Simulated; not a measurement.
# Timings for CH9AlSiSn: PBE, CCSD(T) and more

CH9AlSiSn (SMILES [AlH2][SiH2][CH2][SnH3]) has 13 atoms, and is taken here as neutral and with spin multiplicity 1. A run at the CCSD(T)/def2-TZVPP level (291 basis functions) needed 2.7 min, on 4 threads of an Intel Xeon at 2.6 GHz. Every run below took under five minutes.

Neighbour distances include: Sn–C 2.13 Å, Al–Si 2.46 Å, Si–C 1.90 Å, Sn–H 1.70 to 1.78 Å. Single points, computed with an electronic-structure code. Settings: core potential. Hardware for each run: 4 threads of an Intel Xeon at 2.6 GHz.

| Method | Basis | Energy (hartree) | Correlation energy (hartree) | HOMO–LUMO gap (eV) | Dipole (D) | Wall time | Notes |
| --- | --- | --- | --- | --- | --- | --- | --- |
| PBE-D4 | def2-TZVPP (291 functions) | −789.37877 | – | 3.85 | 2.88 | 2.9 s | also forces |
| r²SCAN-D4 | def2-TZVPP (291 functions) | −789.73344 | – | 4.32 | 2.96 | 4.6 s | also forces |
| B3LYP-D4 | def2-TZVPP (291 functions) | −789.87835 | – | 5.32 | 2.86 | 6.0 s | also forces |
| PBE0-D4 | def2-TZVPP (291 functions) | −789.45627 | – | 5.66 | – | 3.5 s |  |
| ωB97X-V | def2-TZVPP (291 functions) | −789.62168 | – | 9.79 | – | 9.0 s |  |
| B2PLYP | def2-TZVPP (291 functions) | −789.23276 | – | – | – | 7.0 s | 15 frozen orbitals |
| MP2 | def2-QZVPP (549 functions) | −788.29046 | −0.97259 | – | – | 24 s | 15 frozen orbitals |
| CCSD(T) | def2-TZVPP (291 functions) | −788.11493 | −0.81688 | – | – | 2.7 min | 15 frozen orbitals |

With matching settings and hardware, r²SCAN-D4/def2-TZVPP took about 1.6 times as long as PBE-D4/def2-TZVPP, and B3LYP-D4/def2-TZVPP about 2.1 times. No ratio to PBE-D4/def2-TZVPP is drawn for the other higher levels, since the runs differ in settings.

The CCSD(T)/def2-TZVPP run was launched with `dft run in.yaml --threads 4 --pin off --events-out ev --progress --plain --max-ram 10444MiB`.

Times are wall-clock times, each measured once on a shared host, where other jobs can slow it. The times of the program are those of a development build of December 2026. Unless noted, its times include a search for a lower state from other starts. Results belong to these settings; their convergence is not shown here.
